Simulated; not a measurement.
# Timings for BPNH2F: r²SCAN and PBE0

BPNH2F (SMILES FBN=P) has 6 atoms, and is taken here as neutral and with spin multiplicity 3, which need not be its ground state. A run at the PBE0/def2-TZVPD level (175 basis functions) needed 24 s, on 1 thread of an AMD EPYC (Zen 3). Every run below took under a minute.

Neighbour distances include: P–N 1.55 Å, B–F 1.34 Å, B–N 1.39 Å, P–H 1.46 Å. Single point, run with an electronic-structure code. Settings: def2-TZVPD (175 functions); unrestricted. PBE0 took 24 s on 1 thread of an AMD EPYC (Zen 3). Result: energy −521.74305 hartree.

Another geometry was used too. Neighbour distances include: P–N 1.54 Å, B–F 1.33 Å, B–N 1.36 Å, P–H 1.44 Å. Single point, run with an electronic-structure code. Settings: def2-SVP (70 functions); unrestricted; no search from other starts. r²SCAN-D4 took 6.3 s on 1 thread of an AMD EPYC (Zen 3). Result: energy −521.61402 hartree.

The PBE0/def2-TZVPD run was launched with `dft run input.yaml --threads 1 --pin off --max-ram 2610MiB --events-out events.jsonl --progress --plain --runs-dir runs`.

Each time is the wall time of a single run on a shared host, where other jobs can slow it. The program was a development build of December 2026, and later builds may differ in speed. Unless noted, its times include a search for a lower state from other starts. Results belong to these settings; their convergence is not shown here.
